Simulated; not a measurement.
# C6H7NO: results and run times by method

C6H7NO (SMILES Cc1[nH]ccc1C=O) has 15 atoms, and is taken here as neutral and with spin multiplicity 1. A run at the CCSD(T)/def2-SVP level (147 basis functions) needed 1.8 min, on 2 threads of an Intel Xeon at 2.5 GHz (Skylake/Cascade Lake). Every run below took under five minutes.

Neighbour distances include: C–O 1.22 Å, C–N 1.36 to 1.38 Å, C–C 1.37 to 1.49 Å, N–H 1.01 Å. Single points, computed with an electronic-structure code. Hardware for each run: 2 threads of an Intel Xeon at 2.5 GHz (Skylake/Cascade Lake).
- MP2 (def2-TZVPP, 346 functions; 8 frozen orbitals): 42 s; energy −362.11523 hartree, correlation energy −1.39512 hartree
- CCSD(T) (def2-SVP, 147 functions; 8 frozen orbitals): 1.8 min; energy −361.54723 hartree, correlation energy −1.23055 hartree

No ratio is drawn from the two times, since the runs differ in settings.

Another geometry was used too. Neighbour distances include: C–O 1.21 Å, C–N 1.35 to 1.37 Å, C–C 1.36 to 1.48 Å, N–H 1.01 Å. Single point, run with an electronic-structure code. Settings: def2-SVP (147 functions); no search from other starts. r²SCAN-D4 took 5.1 s on 2 threads of an Intel Xeon at 2.5 GHz (Skylake/Cascade Lake). Result: energy −362.35425 hartree, HOMO–LUMO gap 4.00 eV.

The CCSD(T)/def2-SVP run was launched with `dft run input.yaml --threads 2 --pin off --max-ram 5220MiB --events-out events.jsonl --progress --plain --runs-dir runs`.

Times are wall-clock times, each measured once on a host shared with other jobs, which makes it rough. The times of the program are those of a development build of December 2026. Unless noted, its times include a search for a lower state from other starts. Results belong to these settings; their convergence is not shown here.
